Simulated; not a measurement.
# Cu2Al3 at 3 levels of theory: results, times and hardware

Cu2Al3 has 5 atoms, and is taken here with a charge of −1 and with spin multiplicity 3, which need not be its ground state. A run at the PBE0-D4/def2-TZVPD level (225 basis functions) took 69 s, on 4 threads of an Arm Neoverse V2. Every run below took under five minutes.

Neighbour distances: Cu–Cu 2.39 Å, Cu–Al 2.48 to 2.57 Å, Al–Al 2.63 Å. Single points, computed with an electronic-structure code. Settings: def2-TZVPD (225 functions); unrestricted; no search from other starts. Each run used 4 threads of an Arm Neoverse V2.
- PBE-D4 (started from an earlier run): 18 s; energy −4007.59109 hartree
- r²SCAN-D4 (started from an earlier run): 47 s; energy −4008.35067 hartree
- PBE0-D4: 69 s; energy −4007.61386 hartree

No ratio to PBE-D4 is drawn for r²SCAN-D4 or PBE0-D4, because of different settings or a start from an earlier run. The highest filled level lies above zero in at least one run, where the extra charge is then held only by the finite basis.

The PBE0-D4 run was launched with `dft run in.yaml --threads 4 --pin off --events-out ev --progress --plain --max-ram 4787MiB`.

Times are wall-clock times, each measured once on a shared host, where other jobs can slow it. The program was a development build of December 2026, and later builds may differ in speed. Results belong to these settings; their convergence is not shown here.
